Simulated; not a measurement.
# How long does CCSD(T) take for CH3HfNO4?

CH3HfNO4 has 10 atoms, and is taken here with a charge of +1 and with spin multiplicity 2. A run at the CCSD(T)/def2-TZVPP level (284 basis functions) took 72 s, on one NVIDIA H100 GPU and 2 threads of an AMD EPYC 7R13 (Zen 3). Every run below took under five minutes.

Neighbour distances include: Hf–O 1.92 Å, Hf–N 2.06 Å, C–O 1.17 Å, C–N 1.20 Å. Single points, run with an electronic-structure code. Settings: unrestricted; core potential. Each one ran with one NVIDIA H100 GPU and 2 threads of an AMD EPYC 7R13 (Zen 3).

| Method | Basis | Energy (hartree) | Correlation energy (hartree) | Wall time | Notes |
| --- | --- | --- | --- | --- | --- |
| PBE-D4 | def2-TZVPP (284 functions) | −443.29603 | – | 63 s |  |
| r²SCAN-D4 | def2-TZVPP (284 functions) | −443.51266 | – | 70 s |  |
| B3LYP-D4 | def2-TZVPP (284 functions) | −443.69790 | – | 49 s |  |
| PBE0-D4 | def2-TZVPP (284 functions) | −443.22755 | – | 53 s |  |
| ωB97M-V | def2-TZVPP (284 functions) | −443.47206 | – | 1.7 min |  |
| B2PLYP | def2-TZVPP (284 functions) | −443.30348 | – | 50 s | 6 frozen orbitals |
| MP2 | def2-QZVPP (513 functions) | −442.82925 | −1.68319 | 86 s | 6 frozen orbitals |
| CCSD(T) | def2-TZVPP (284 functions) | −442.75142 | −1.62334 | 72 s | 6 frozen orbitals |

No ratio to PBE-D4/def2-TZVPP is drawn for the higher levels, because of different settings or searches for a lower state. ⟨S²⟩ of the unrestricted determinant reaches 0.91, against 0.75 for a pure spin state.

The CCSD(T)/def2-TZVPP run was launched with `dft run in.yaml --threads 2 --pin off --events-out ev --progress --plain --max-ram 22528MiB --backend cuda --devices 0, --max-vram 18GiB`.

Times are wall-clock times, each measured once on a host shared with other jobs, which makes it rough. Other jobs may have used the GPU too. The program was a development build of December 2026, and later builds may differ in speed. Unless noted, its times include a search for a lower state from other starts. Results belong to these settings; their convergence is not shown here.
